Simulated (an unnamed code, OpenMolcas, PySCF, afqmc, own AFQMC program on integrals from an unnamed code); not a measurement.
# The cost of calculations on C2

C2 has 2 atoms, and is taken here as neutral and with spin multiplicity 3, which need not be its ground state.

Neighbour distances: C–C 1.05 Å. The geometry need not be a minimum. Single points, run with the unnamed code. Settings: 6-31G (18 functions). Hardware for each run: 1 thread of an Arm Neoverse V2.

| Method | Energy (hartree) | Correlation energy (hartree) | Wall time | Notes |
| --- | --- | --- | --- | --- |
| PBE | −75.67291 | – | 0.58 s | unrestricted |
| B97M-V | −75.77225 | – | 4.2 s | unrestricted |
| r²SCAN | −75.73303 | – | 0.99 s | unrestricted |
| HF | −75.35380 | – | 0.12 s | unrestricted |
| B3LYP | −75.77767 | – | 0.42 s | unrestricted |
| PBE0 | −75.68123 | – | 0.42 s | unrestricted |
| ωB97M-V | −75.74648 | – | 1.7 s | unrestricted |
| B2PLYP | −75.67981 | – | 0.57 s | 2 frozen orbitals; unrestricted |
| RPA@PBE | −75.55300 | −0.20430 | 1.5 s | 2 frozen orbitals; unrestricted |
| MRCISD+Q(4,4) | −75.50164 | – | 0.51 s | frozen core; restricted open-shell |
| CCSD(T) | −75.50127 | −0.14747 | 0.39 s | 2 frozen orbitals; unrestricted |
| CCSDT(Q) | −75.50244 | −0.14864 | 2.0 s | 2 frozen orbitals; unrestricted |
| CCSDTQ | −75.50238 | −0.14857 | 13 s | 2 frozen orbitals; unrestricted |
| full CI | −75.50241 | – | 2.9 s | 2 frozen orbitals; restricted open-shell |

No ratio to PBE is drawn for the higher levels, because of different settings or searches for a lower state. CCSDTQ lies 1.11 millihartree below CCSD(T).

Another geometry was used too. Neighbour distances: C–C 1.30 Å. Single point, computed with afqmc (an in-house AFQMC program). Settings: cc-pVTZ (60 functions); unrestricted; 8 correlated electrons; integrals made beforehand. AFQMC/HF (phaseless, with the HF trial state; statistical error 0.85 millihartree) on one NVIDIA H100 GPU and 2 threads of an AMD EPYC 7R13 (Zen 3). Result: energy −75.76529 hartree.

Another geometry was used too. Neighbour distances: C–C 1.25 Å. Single points, run with PySCF 2.14.0. Settings: STO-3G (10 functions); unrestricted. Each one ran with 1 thread of an Arm Neoverse V1.

| Method | Energy (hartree) | Correlation energy (hartree) | Notes |
| --- | --- | --- | --- |
| PBE | −74.83998 | – |  |
| r²SCAN | −74.89970 | – |  |
| PBE0 | −74.84388 | – |  |
| B2PLYP | −74.83379 | – | 2 frozen orbitals |
| MP2 | −74.61742 | −0.12361 | 2 frozen orbitals |
| CISD | −74.62730 | −0.13350 | 2 frozen orbitals |
| CCSD(T) | −74.63794 | −0.14413 | 2 frozen orbitals |
| CCSDT | −74.63870 | −0.14490 | 2 frozen orbitals |

No ratio to PBE is drawn for the higher levels, because of a very short run. CCSDT lies 0.76 millihartree below CCSD(T).

The geometry is the same as just above. Single points, computed with OpenMolcas 26.06. Settings: STO-3G (10 functions). Hardware for each run: 1 thread of an Arm Neoverse V1.

| Method | Energy (hartree) | Notes |
| --- | --- | --- |
| PBE | −74.83998 | unrestricted |
| r²SCAN | −74.89968 | unrestricted |
| HF | −74.49007 | restricted open-shell |
| PBE0 | −74.84388 | unrestricted |
| CCSD(T) | −74.63776 | 2 frozen orbitals; restricted open-shell |

The AFQMC/HF/cc-pVTZ run was launched with `afqmc ham --method phaseless --trial hf --walkers 2800 --populations 20 --least-time 40 --time-step 0.005 --steps-per-block 20 --equilibration-blocks 112 --max-blocks 4000 --target-error 0.0008500000000000001 --factor-cut 1e-05 --start spin_pure --seed 4932 --taylor-order 6`.

Times are wall-clock times, each measured once on a host shared with other jobs, which makes it rough. Other jobs may have used the GPU too. The unnamed code was a development build of December 2026, and later builds may differ in speed. Unless noted, its times include a search for a lower state from other starts. The results hold for the settings shown, and need not be converged.
